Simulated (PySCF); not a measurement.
# Timings for C7H10O: BP86 and PBE0

C7H10O (SMILES C=CC1C=COCC1) has 18 atoms, and is taken here as neutral and with spin multiplicity 1. A TDDFT calculation at the PBE0/def2-SVPD level (243 basis functions) needed 56 s in PySCF, on 1 thread of an Arm Neoverse V2.

Neighbour distances: C–O 1.36 to 1.42 Å, C–C 1.32 to 1.53 Å, C–H 1.08 to 1.10 Å. TDDFT calculations with polarisability, run with PySCF 2.14.0 (with in-house routines). Settings: def2-SVPD (243 functions); density fitting. Each run used 1 thread of an Arm Neoverse V2.
- BP86 (6 singlets and 5 triplets; Tamm–Dancoff; continuum solvent, cyclohexane): 39 s; lowest singlet excitation 4.70 eV, HOMO–LUMO gap 4.47 eV
- PBE0 (6 singlets and 2 triplets): 56 s; lowest singlet excitation 5.71 eV, HOMO–LUMO gap 6.61 eV

No ratio is drawn from the two times, since the runs differ in settings.

Each time is the wall time of a single run on a host shared with other jobs, which makes it rough. The results hold for the settings shown, and need not be converged.
